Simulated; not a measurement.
# CH6FKSi2: results and run times by method

CH6FKSi2 has 11 atoms, and is taken here as neutral and with spin multiplicity 1. A run at the CCSD(T)/def2-SVP level (118 basis functions) needed 15 s, on 2 threads of an Arm Neoverse V1.

Neighbour distances include: K–Si 3.30 to 3.42 Å, K–F 2.53 Å, K–C 2.86 Å, Si–F 1.72 Å. Single points, computed with an electronic-structure code. Each run used 2 threads of an Arm Neoverse V1.
- PBE0 (def2-TZVPD, 253 functions; also forces): 16 s; energy −1320.06328 hartree, HOMO–LUMO gap 3.97 eV, dipole 7.95 D
- MP2 (def2-TZVPP, 263 functions; 17 frozen orbitals): 8.4 s; energy −1318.83248 hartree, correlation energy −0.85417 hartree
- CCSD(T) (def2-SVP, 118 functions; 17 frozen orbitals): 15 s; energy −1318.17757 hartree, correlation energy −0.65388 hartree

No ratio to PBE0/def2-TZVPD is drawn for MP2/def2-TZVPP or CCSD(T)/def2-SVP, since the runs differ in settings.

The CCSD(T)/def2-SVP run was launched with `dft run input.yaml --threads 2 --pin off --max-ram 4350MiB --events-out events.jsonl --progress --plain --runs-dir runs`.

Each time is the wall time of a single run on a host shared with other jobs, which makes it rough. The program was a development build of December 2026, and later builds may differ in speed. Unless noted, its times include a search for a lower state from other starts. Results belong to these settings; their convergence is not shown here.
